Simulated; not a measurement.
# C5H8CuP: results and run times by method

C5H8CuP has 15 atoms, and is taken here with a charge of +1 and with spin multiplicity 2. A run at the CCSD(T)/def2-SVP level (159 basis functions) finished in 16 s, on one NVIDIA H100 GPU and 2 threads of an AMD EPYC 7R13 (Zen 3), building on an earlier run. Every run below took under five minutes.

Neighbour distances include: Cu–P 2.11 Å, Cu–C 2.19 Å, C–C 1.43 Å, P–H 1.43 Å. Single points, run with an electronic-structure code. Settings: unrestricted; no search from other starts. Each one ran with one NVIDIA H100 GPU and 2 threads of an AMD EPYC 7R13 (Zen 3).

| Method | Basis | Energy (hartree) | Correlation energy (hartree) | Wall time | Notes |
| --- | --- | --- | --- | --- | --- |
| PBE-D4 | def2-TZVP (285 functions) | −2176.39377 | – | 18 s | started from an earlier run |
| PBE0-D4 | def2-TZVP (285 functions) | −2176.43700 | – | 16 s |  |
| ωB97X-V | def2-TZVP (285 functions) | −2176.76655 | – | 16 s | started from an earlier run |
| CCSD(T) | def2-SVP (159 functions) | −2174.10917 | −1.18085 | 16 s | 19 frozen orbitals; started from an earlier run |

No ratio to PBE-D4/def2-TZVP is drawn for PBE0-D4/def2-TZVP, ωB97X-V/def2-TZVP or CCSD(T)/def2-SVP, because of different settings or a start from an earlier run. ⟨S²⟩ of the unrestricted determinant reaches 0.92, against 0.75 for a pure spin state.

The starting geometry is the same as above. Geometry optimisation, computed with an electronic-structure code. Settings: def2-SVP (159 functions); unrestricted; no search from other starts. r²SCAN-D4 took 1.9 min on 2 threads of an AMD EPYC 7R13 (Zen 3). Result: energy −2176.33798 hartree.

The CCSD(T)/def2-SVP run was launched with `dft run in.yaml --threads 2 --pin off --events-out ev --progress --plain --max-ram 32768MiB --backend cuda --devices 0, --max-vram 18GiB`.

Times are wall-clock times, each measured once on a shared host, where other jobs can slow it. Other jobs may have used the GPU too. The times of the program are those of a development build of December 2026. Results belong to these settings; their convergence is not shown here.
